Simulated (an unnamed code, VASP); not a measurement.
# TaI: results and run times by method

The system is a crystal of composition TaI. A run at the r²SCAN level (2 atoms, 9×9×9 k mesh) finished in 3.7 min in VASP, with 1 MPI rank on an AMD EPYC (Zen 4).

Cell: 2 atoms, space group Fm-3m, edges of 4.363 Å, angles of 60°, 29.36 Å³ per atom. Single point, computed with VASP 6.6.1. Settings: plane waves to 550 eV with PAW (I, Ta_pv); a 9×9×9 k mesh; no spin polarisation. r²SCAN took 3.7 min with 1 MPI rank on an AMD EPYC (Zen 4). Result: no gap, pressure −10.8 GPa.

The time of r²SCAN includes a first step with PBE, which took 51 s.

Another cell: 2 atoms, space group Fm-3m, edges of 4.367 Å, angles of 60°, 29.45 Å³ per atom. Single point with forces and stress, computed with the unnamed code. Settings: plane waves to 420 eV with PAW; a 5×5×5 k mesh; no spin polarisation. PBEsol result: no gap, pressure −12.7 GPa.

Each step of the r²SCAN run was launched with `mpirun -np 1 vasp_std > vasp.out`.

Times are wall-clock times, each measured once on a host shared with other jobs, which makes it rough. The unnamed code was a development build of December 2026. Results belong to these settings; their convergence is not shown here.
